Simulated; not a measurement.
# Timings for C2H6Mn: PBE, RPA@PBE and more

C2H6Mn has 9 atoms, and is taken here as neutral and with spin multiplicity 4, which need not be its ground state. A run at the RPA@PBE/def2-TZVP level (143 basis functions) finished in 11 s, on 4 threads of an Arm Neoverse V1, building on an earlier run. Every run below took under a minute.

Neighbour distances: Mn–C 2.04 Å, C–H 1.10 Å. Single points, run with an electronic-structure code. Settings: def2-TZVP (143 functions); unrestricted; no search from other starts; started from an earlier run. Each one ran with 4 threads of an Arm Neoverse V1.

| Method | Energy (hartree) | Correlation energy (hartree) | Wall time | Notes |
| --- | --- | --- | --- | --- |
| PBE-D4 | −1230.42041 | – | 5.5 s |  |
| revPBE-D4 | −1230.66345 | – | 6.0 s |  |
| r²SCAN-D4 | −1230.69769 | – | 16 s |  |
| PBE0-D4 | −1230.45296 | – | 9.0 s |  |
| r²SCANh-D4 | −1230.68212 | – | 15 s |  |
| ωB97M-V | −1230.63792 | – | 36 s |  |
| RPA@PBE | −1230.12803 | −1.25237 | 11 s | 7 frozen orbitals |

No ratio to PBE-D4 is drawn for the higher levels, because of a start from an earlier run. ⟨S²⟩ of the unrestricted determinant reaches 4.75, against 3.75 for a pure spin state.

The RPA@PBE run was launched with `dft run in.yaml --threads 4 --pin off --events-out ev --progress --plain --max-ram 3916MiB`.

Each time is the wall time of a single run on a host shared with other jobs, which makes it rough. The times of the program are those of a development build of December 2026. The results hold for the settings shown, and need not be converged.
